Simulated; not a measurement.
# AlBSiNH5: results and run times by method

AlBSiNH5 (SMILES B[SiH]=[N][AlH2]) has 9 atoms, and is taken here as neutral and with spin multiplicity 1. A run at the CCSD(T)/def2-TZVPP level (216 basis functions) needed 24 s, on 2 threads of an Intel Xeon 6975P-C (Granite Rapids).

Neighbour distances include: Si–N 1.58 Å, Al–N 1.75 Å, B–Si 2.00 Å, Si–H 1.49 Å. Single points, computed with an electronic-structure code. Settings: def2-TZVPP (216 functions). Each run used 2 threads of an Intel Xeon 6975P-C (Granite Rapids).

| Method | Energy (hartree) | Correlation energy (hartree) | HOMO–LUMO gap (eV) | Wall time | Notes |
| --- | --- | --- | --- | --- | --- |
| PBE-D4 | −614.13195 | – | – | 1.2 s |  |
| r²SCAN-D4 | −614.42771 | – | – | 2.1 s |  |
| B3LYP-D4 | −614.60098 | – | – | 1.7 s |  |
| PBE0-D4 | −614.19055 | – | 4.22 | 1.8 s |  |
| ωB97M-V | −614.45196 | – | – | 4.8 s |  |
| CCSD(T) | −613.46886 | −0.55966 | – | 24 s | 12 frozen orbitals |

With matching settings and hardware, r²SCAN-D4 took about 1.8 times as long as PBE-D4, ωB97M-V about 4.0 times and CCSD(T) about 20 times.

The CCSD(T) run was launched with `dft run in.yaml --threads 2 --pin off --events-out ev --progress --plain --max-ram 4352MiB`.

Times are wall-clock times, each measured once on a host shared with other jobs, which makes it rough. The times of the program are those of a development build of December 2026. Unless noted, its times include a search for a lower state from other starts. The results hold for the settings shown, and need not be converged.
